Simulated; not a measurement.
# Timings for C18H15N5: PBE and PBE0

C18H15N5 (SMILES CN(C)c1ccc(-c2ccc(-c3ccc(C#N)nc3)nc2)nc1) has 38 atoms, and is taken here as neutral and with spin multiplicity 3, which need not be its ground state. A run at the PBE0-D4/def2-TZVP level (803 basis functions) needed 14 s, on one NVIDIA H100 GPU and 2 threads of an AMD EPYC 7R13 (Zen 3). Every run below took under a minute.

Neighbour distances: C–N 1.16 to 1.45 Å, C–C 1.39 to 1.48 Å, C–H 1.09 to 1.11 Å. Single points, computed with an electronic-structure code. Settings: def2-TZVP (803 functions); unrestricted; no search from other starts; density fitting. Hardware for each run: one NVIDIA H100 GPU and 2 threads of an AMD EPYC 7R13 (Zen 3).

| Method | Energy (hartree) | Wall time | Notes |
| --- | --- | --- | --- |
| PBE-D4 | −967.80455 | 12 s | started from an earlier run |
| PBE0-D4 | −967.83696 | 14 s |  |

No ratio is drawn from the two times, since the runs differ in settings.

The PBE0-D4 run was launched with `dft run in.yaml --threads 2 --pin off --events-out ev --progress --plain --max-ram 32768MiB --backend cuda --devices 0, --max-vram 18GiB`.

Each time is the wall time of a single run on a host shared with other jobs, which makes it rough. Other jobs may have used the GPU too. The program was a development build of December 2026, and later builds may differ in speed. Results belong to these settings; their convergence is not shown here.
